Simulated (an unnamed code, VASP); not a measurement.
# CoCl2: results and run times by method

The system is a crystal of composition CoCl2.

Starting cell: 3 atoms, space group R-3m, edges of 6.269 Å, angles of 32.9°, 21.53 Å³ per atom. Relaxations of cell and atoms, run with the unnamed code. Further output: populations. Settings: a 12×12×12 k mesh; spin-polarised. Hardware for each run: 1 thread of an Arm Neoverse V1.

| Method | Basis | Relaxed volume (Å³/atom) | Gap (eV) | Net moment (μB) | Wall time |
| --- | --- | --- | --- | --- | --- |
| PBE-D3(BJ) | PAW, 420 eV | 20.41 | 0.33 | 3.00 | 3.2 min |
| r²SCAN | PAW, 500 eV | 21.74 | 1.55 | 3.00 | 6.1 min |

No ratio is drawn from the two times, since the runs differ in settings.

Another cell: 3 atoms, space group R-3m, edges of 3.504, 3.504 and 6.062 Å, angles of 106.8°, 90° and 120°, 20.25 Å³ per atom. Single point with forces, stress and populations, run with VASP 6.6.1. Settings: plane waves to 520 eV with PAW (Cl, Co); a 2×2×2 k mesh; spin-polarised. PBE0 result: gap 4.81 eV, pressure 1.5 GPa, largest force 1.030 eV/Å, net moment 3.00 μB.

The forces show that the atoms are well away from equilibrium.

Each step of the PBE0 run was launched with `mpirun -np 1 vasp_std > vasp.out`.

Each time is the wall time of a single run on a shared host, where other jobs can slow it. The times of the unnamed code are those of a development build of December 2026. With spin, its times can include a search for a lower state. Gaps are read on the k mesh, which can miss the band edges. The 2×2×2 mesh is coarse, and a denser one would cost more. Some runs may not have reached the lowest state. Results belong to these settings; their convergence is not shown here.
